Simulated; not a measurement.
What PBE and r²SCAN cost for NbInO3

The system is a crystal of composition NbInO3. A run at the r²SCAN level (5 atoms, 10×10×10 k mesh) finished in 1.9 min, on 1 thread of an Arm Neoverse N1.

Cell: 5 atoms, space group Pm-3m, edges of 4.067 Å, angles of 90°, 13.45 Å³ per atom. Single points with forces, stress, bands on a path, DOS, Bader charges, populations and fields on a grid, run with an electronic-structure code. Settings: a 10×10×10 k mesh; no spin polarisation. Each one ran with 1 thread of an Arm Neoverse N1.

Method  Basis        Gap (eV)  Pressure (GPa)  Wall time
PBE     PAW, 420 eV  none      0.0             79 s
r²SCAN  PAW, 500 eV  none      −3.8            1.9 min

No cost ratio is given, since the runs differ in settings.

The r²SCAN run was launched with:
    dft run input.yaml --threads 1 --pin off --max-ram 2560MiB --backend cpu --events-out ev --progress --plain --runs-dir out

Each time is the wall time of a single run on a shared host, where other jobs can slow it. The program was a development build of December 2026, and later builds may differ in speed. Results belong to these settings; their convergence is not shown here.
